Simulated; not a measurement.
CH2OS2: results and run times by method

CH2OS2 (SMILES O.S=C=S) has 6 atoms, and is taken here as neutral and with spin multiplicity 1. A run at the CCSD(T)/def2-TZVPPD level (213 basis functions) took 44 s, on 4 threads of an Arm Neoverse V1.

Neighbour distances: C–S 1.54 to 1.55 Å, O–H 0.96 Å. No bond of normal length joins H2O and CS2, which come within 2.83 Å. Single points, run with an electronic-structure code. Each run used 4 threads of an Arm Neoverse V1.

Method     Basis                        Energy (hartree)  Correlation energy (hartree)  Wall time  Notes
BLYP-D4    def2-TZVPPD (213 functions)  −910.99584        –                             1.7 s
PBE-D4     def2-TZVPPD (213 functions)  −910.54362        –                             1.4 s
B97M-V     def2-TZVPPD (213 functions)  −910.77595        –                             4.9 s
r²SCAN-D4  def2-TZVPPD (213 functions)  −910.88971        –                             2.8 s
HF         STO-3G (30 functions)        −898.68657        –                             0.10 s
B3LYP-D4   def2-TZVPPD (213 functions)  −911.04334        –                             1.9 s
HSE06-D4   def2-TZVPPD (213 functions)  −910.57493        –                             1.9 s
ωB97M-V    def2-TZVPPD (213 functions)  −910.91555        –                             5.5 s
B2PLYP     def2-TZVPPD (213 functions)  −910.67159        –                             3.6 s      12 frozen orbitals
MP2        def2-QZVPPD (353 functions)  −909.86710        −0.81941                      9.5 s      12 frozen orbitals
CCSD(T)    def2-TZVPPD (213 functions)  −909.84586        −0.82398                      44 s       12 frozen orbitals

On like hardware and at like settings, ωB97M-V/def2-TZVPPD took about 4.1 times as long as PBE-D4/def2-TZVPPD, B2PLYP/def2-TZVPPD about 2.7 times and CCSD(T)/def2-TZVPPD about 33 times. No ratio to PBE-D4/def2-TZVPPD is drawn for MP2/def2-QZVPPD, since the runs differ in settings.

The CCSD(T)/def2-TZVPPD run was launched with:
    dft run in.yaml --threads 4 --pin off --events-out ev --progress --plain --max-ram 9574MiB

Each time is the wall time of a single run on a host shared with other jobs, which makes it rough. The program was a development build of December 2026, and later builds may differ in speed. Unless noted, its times include a search for a lower state from other starts. The results hold for the settings shown, and need not be converged.
